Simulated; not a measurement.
Timings for GaSbO4: PBE and r²SCAN

The system is a crystal of composition GaSbO4. A relaxation of cell and atoms at the r²SCAN level (6 atoms, 6×6×10 k mesh) needed 2.2 min, on 1 thread of an Arm Neoverse V1. Every run below took under five minutes.

Starting cell: 6 atoms, space group Cmmm, edges of 4.672, 4.672 and 3.099 Å, angles of 90°, 90° and 92.5°, 11.26 Å³ per atom. Relaxations of cell and atoms, run with an electronic-structure code. Settings: a 6×6×10 k mesh; no spin polarisation.

Method  Basis        Relaxed volume (Å³/atom)  Gap (eV)  Wall time  Hardware
PBE     PAW, 420 eV  11.26                     0.80      31 s       1 thread, Intel Xeon Platinum 8259CL (Cascade Lake)
r²SCAN  PAW, 500 eV  10.77                     1.93      2.2 min    1 thread, Arm Neoverse V1

No ratio is drawn from the two times, since the runs differ in hardware and settings.

The r²SCAN run was launched with:
    dft run input.yaml --threads 1 --pin off --max-ram 2560MiB --backend cpu --events-out ev --progress --plain --runs-dir out

Times are wall-clock times, each measured once on a shared host, where other jobs can slow it. The times of the program are those of a development build of December 2026. Gaps are read on the k mesh, which can miss the band edges. The results hold for the settings shown, and need not be converged.
